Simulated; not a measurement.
# What PBE and CCSD(T) cost for B2H6

B2H6 has 8 atoms, and is taken here with a charge of −1 and with spin multiplicity 2. A run at the CCSD(T)/def2-TZVPD level (128 basis functions) needed 13 s, on 4 threads of an Arm Neoverse V1, building on an earlier run. Every run below took under a minute.

Neighbour distances: B–B 1.76 Å, B–H 1.20 to 1.32 Å. Single points, computed with an electronic-structure code. Settings: def2-TZVPD (128 functions); unrestricted. Each one ran with 4 threads of an Arm Neoverse V1.

| Method | Energy (hartree) | Correlation energy (hartree) | Wall time | Notes |
| --- | --- | --- | --- | --- |
| PBE-D4 | −53.16572 | – | 3.0 s | no search from other starts; started from an earlier run |
| r²SCAN-D4 | −53.22145 | – | 7.0 s | no search from other starts; started from an earlier run |
| PBE0-D4 | −53.18302 | – | 13 s |  |
| CCSD(T) | −53.09585 | −0.30684 | 13 s | 2 frozen orbitals; no search from other starts; started from an earlier run |

No ratio to PBE-D4 is drawn for r²SCAN-D4, PBE0-D4 or CCSD(T), because of different settings or a start from an earlier run. The highest filled level lies above zero in at least one run, where the extra charge is then held only by the finite basis.

The CCSD(T) run was launched with `dft run in.yaml --threads 4 --pin off --events-out ev --progress --plain --max-ram 3916MiB`.

Times are wall-clock times, each measured once on a shared host, where other jobs can slow it. The times of the program are those of a development build of December 2026. Unless noted, its times include a search for a lower state from other starts. The results hold for the settings shown, and need not be converged.
